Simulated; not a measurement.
# Ni2Ga at 2 levels of theory: results, times and hardware

The system is a crystal of composition Ni2Ga. A run at the r²SCAN level (6 atoms, 12×12×8 k mesh) needed 1.9 min, on 2 threads of an Arm Neoverse N1. Every run below took under five minutes.

Cell: 6 atoms, space group P6_3/mmc, edges of 3.994, 3.994 and 4.964 Å, angles of 90°, 90° and 120°, 11.43 Å³ per atom. Single points with forces, stress, Bader charges and fields on a grid, run with an electronic-structure code. Settings: plane waves to 500 eV with PAW; a 12×12×8 k mesh; no spin polarisation. Each run used 2 threads of an Arm Neoverse N1.
- PBE: 84 s; no gap, pressure 7.8 GPa
- r²SCAN: 1.9 min; no gap, pressure 0.3 GPa

No cost ratio is given, since the runs differ in settings.

Starting cell: 6 atoms, space group P6_3/mmc, edges of 3.993, 3.993 and 5.056 Å, angles of 90°, 90° and 120°, 11.63 Å³ per atom. Relaxation of cell and atoms, computed with an electronic-structure code. Settings: plane waves to 500 eV with PAW; a 12×12×8 k mesh; no spin polarisation. r²SCAN took 4.1 min on 1 thread of an Intel Xeon Platinum 8259CL (Cascade Lake). Result: relaxed volume 11.45 Å³/atom, no gap.

The r²SCAN (single point) run was launched with `dft run input.yaml --threads 2 --pin off --max-ram 4096MiB --backend cpu --events-out ev --progress --plain --runs-dir out`.

Each time is the wall time of a single run on a host shared with other jobs, which makes it rough. The times of the program are those of a development build of December 2026. Results belong to these settings; their convergence is not shown here.
